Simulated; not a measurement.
# Mg2H4 at 12 levels of theory: results, times and hardware

Mg2H4 has 6 atoms, and is taken here as neutral and with spin multiplicity 1. A run at the CCSD(T)/def2-TZVPD level (106 basis functions) needed 4.1 s, on 4 threads of an Arm Neoverse V1, building on an earlier run. Every run below took under ten seconds.

Neighbour distances: Mg–Mg 2.79 Å, Mg–H 1.70 to 1.88 Å. Single points, computed with an electronic-structure code. Settings: no search from other starts. Hardware for each run: 4 threads of an Arm Neoverse V1.

| Method | Basis | Energy (hartree) | Correlation energy (hartree) | HOMO–LUMO gap (eV) | Dipole (D) | Wall time | Notes |
| --- | --- | --- | --- | --- | --- | --- | --- |
| PBE-D4 | def2-TZVP (88 functions) | −402.25635 | – | 3.98 | 0.03 | 0.55 s | started from an earlier run; also forces |
| revPBE-D4 | def2-TZVP (88 functions) | −402.43960 | – | 4.05 | – | 0.45 s | started from an earlier run |
| B97M-V | def2-TZVP (88 functions) | −402.45890 | – | 4.37 | – | 2.0 s | started from an earlier run |
| r²SCAN-D4 | def2-TZVP (88 functions) | −402.46179 | – | 4.58 | – | 1.1 s | started from an earlier run |
| HF | 6-31G (34 functions) | −401.45515 | – | 10.75 | – | 0.10 s |  |
| r²SCAN0-D4 | def2-TZVP (88 functions) | −402.45144 | – | 6.14 | – | 1.1 s | started from an earlier run |
| ωB97M-V | def2-TZVP (88 functions) | −402.47598 | – | 9.29 | – | 1.9 s | started from an earlier run |
| ωB97X-V | def2-TZVP (88 functions) | −402.45183 | – | 9.84 | – | 1.8 s | started from an earlier run |
| PBE-QIDH | def2-TZVP (88 functions) | −402.22474 | – | – | – | 0.75 s | 2 frozen orbitals; started from an earlier run |
| MP2 | def2-TZVP (88 functions) | −401.93401 | −0.42526 | – | – | 0.25 s | 2 frozen orbitals; started from an earlier run |
| RPA@PBE | def2-TZVP (88 functions) | −402.21205 | −0.72340 | – | – | 0.85 s | 2 frozen orbitals; started from an earlier run |
| CCSD(T) | def2-TZVPD (106 functions) | −401.98523 | −0.47565 | – | – | 4.1 s | 2 frozen orbitals; started from an earlier run |

No ratio to PBE-D4/def2-TZVP is drawn for the higher levels, since the runs differ in settings.

The CCSD(T)/def2-TZVPD run was launched with `dft run in.yaml --threads 4 --pin off --events-out ev --progress --plain --max-ram 3916MiB`.

Each time is the wall time of a single run on a shared host, where other jobs can slow it. The times of the program are those of a development build of December 2026. Results belong to these settings; their convergence is not shown here.
